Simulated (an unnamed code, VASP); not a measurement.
# TiO2: results and run times by method

The system is a crystal of composition TiO2. A run at the G₀W₀@PBE level (6 atoms, 4×4×4 k mesh) took 12 s in the unnamed code, on one NVIDIA H100 GPU and 2 threads of an AMD EPYC 7R13 (Zen 3).

Cell: 6 atoms, space group P4_2/mnm, edges of 4.600, 4.600 and 2.959 Å, angles of 90°, 10.44 Å³ per atom. Single points, run with the unnamed code. Settings: no spin polarisation.

| Method | Basis | k mesh | Gap (eV) | Pressure (GPa) | Largest force (eV/Å) | Wall time | Hardware | Notes |
| --- | --- | --- | --- | --- | --- | --- | --- | --- |
| PBE | PAW, 420 eV | 4×4×6 | 1.86 | 4.3 | 0.004 | 0.79 s | 4 threads, Arm Neoverse V1 | also forces and stress |
| r²SCAN | PAW, 500 eV | 4×4×6 | 2.20 | −1.0 | 0.056 | 1.6 s | 8 threads, Intel Xeon Platinum 8259CL (Cascade Lake) | also forces and stress |
| B3LYP | PAW, 420 eV | 4×4×5 | 3.64 | 1.9 | 0.113 | 25 s | 2 threads, AMD EPYC 7B13 (Zen 3) | also forces and stress |
| HSE06 | PAW, 420 eV | 4×4×6 | 3.36 | −3.8 | 0.200 | 33 s | 1 × NVIDIA H100 + 2 threads, AMD EPYC 7R13 (Zen 3) | also forces, stress and bands on a path |
| PBE0 | PAW, 420 eV | 4×4×6 | 4.12 | −3.9 | 0.201 | 39 s | 1 × NVIDIA H100 + 2 threads, AMD EPYC 7R13 (Zen 3) | also forces, stress, bands on a path and fields on a grid |
| G₀W₀@HSE06 | PAW, 420 eV | 4×4×4 | 3.55 | – | – | 24 s | 1 × NVIDIA H100 + 2 threads, AMD EPYC 7R13 (Zen 3) | 142 empty bands; screening to 100 eV; contour deformation |
| G₀W₀@PBE | PAW, 420 eV | 4×4×4 | 3.22 | – | – | 12 s | 1 × NVIDIA H100 + 2 threads, AMD EPYC 7R13 (Zen 3) | 315 empty bands; screening to 170 eV; contour deformation |

No ratio to PBE is drawn for the higher levels, since the runs differ in hardware and settings. The gap is 1.50 eV wider with HSE06 than with PBE. The 3.55 eV of G₀W₀@HSE06 is a quasiparticle gap; its starting point has 3.36 eV.

The cell is the same as above. Single points, run with VASP 6.6.1. Settings: no spin polarisation.

| Method | Basis | k mesh | Gap (eV) | Pressure (GPa) | Largest force (eV/Å) | Notes |
| --- | --- | --- | --- | --- | --- | --- |
| PBE | PAW (O, Ti_sv), 520 eV | 7×7×11 | 1.84 | 4.9 | 0.021 | also forces, stress and field gradients |
| r²SCAN | PAW (O, Ti_sv), 520 eV | 7×7×11 | 2.21 | 0.3 | 0.024 | also forces, stress and field gradients |
| HSE06 | PAW (O, Ti_sv), 520 eV | 4×4×6 | 3.35 | −3.2 | 0.171 | PRECFOCK = Fast; also forces, stress and bands on a path |
| G₀W₀@PBE | PAW (O_GW, Ti_sv_GW), 500 eV | 4×4×4 | 3.24 | – | – | 166 bands; screening to 100 eV; PRECFOCK = Fast |
| evGW₀@PBE | PAW (O_GW, Ti_sv_GW), 500 eV | 2×2×4 | 3.81 | – | – | 285 bands; screening to 150 eV; 4 iterations; PRECFOCK = Fast |

From PBE to r²SCAN the gap goes from 1.84 to 2.21 eV. The 3.24 eV of G₀W₀@PBE is a quasiparticle gap; its starting point has 1.85 eV.

Starting cell: 12 atoms, space group P4_2/mnm, edges of 5.509 Å, angles of 114.9°, 106.8° and 106.8°, 10.65 Å³ per atom. Relaxations of cell and atoms, run with the unnamed code. Settings: a 6×6×6 k mesh; no spin polarisation. Each one ran with one NVIDIA H100 GPU and 2 threads of an AMD EPYC 7R13 (Zen 3).

| Method | Basis | Relaxed volume (Å³/atom) | Gap (eV) | Wall time |
| --- | --- | --- | --- | --- |
| PBEsol | PAW, 420 eV | 10.33 | 1.87 | 11 s |
| r²SCAN | PAW, 500 eV | 10.40 | 2.22 | 11 s |

No cost ratio is given, since the runs differ in settings.

Each step of the evGW₀@PBE run was launched with `mpirun -np 4 vasp_std > vasp.out`.

Times are wall-clock times, each measured once on a shared host, where other jobs can slow it. Other jobs may have used the GPU too. The unnamed code was a development build of December 2026, and later builds may differ in speed. Gaps are read on the k mesh, which can miss the band edges. Results belong to these settings; their convergence is not shown here.
